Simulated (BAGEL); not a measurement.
# How long does B3LYP take for C3H3ClS?

C3H3ClS (SMILES S=C=CCCl) has 8 atoms, and is taken here as neutral and with spin multiplicity 1. A run at the B3LYP/6-31G* level (84 basis functions) finished in 9.0 s in BAGEL, on 1 thread of an Arm Neoverse V1. Every run below took under ten seconds.

Neighbour distances: C–Cl 1.81 Å, C–S 1.55 Å, C–C 1.30 to 1.49 Å, C–H 1.08 to 1.09 Å. Single points, computed with BAGEL 1.2.2. Settings: 6-31G* (84 functions); density fitting with qzvpp-jkfit. Each run used 1 thread of an Arm Neoverse V1.

| Method | Energy (hartree) | HOMO–LUMO gap (eV) | Dipole (D) | Wall time |
| --- | --- | --- | --- | --- |
| HF | −972.28685 | 10.48 | 2.08 | 2.2 s |
| B3LYP | −974.45469 | 3.89 | 1.88 | 9.0 s |
| PBE0 | −973.99335 | 4.30 | 1.89 | 9.0 s |

No ratio to HF is drawn for B3LYP or PBE0, because of a very short run.

The B3LYP run was launched with `BAGEL_NUM_THREADS=1 BAGEL input.json > input.out`.

Times are wall-clock times, each measured once on a shared host, where other jobs can slow it. The results hold for the settings shown, and need not be converged.
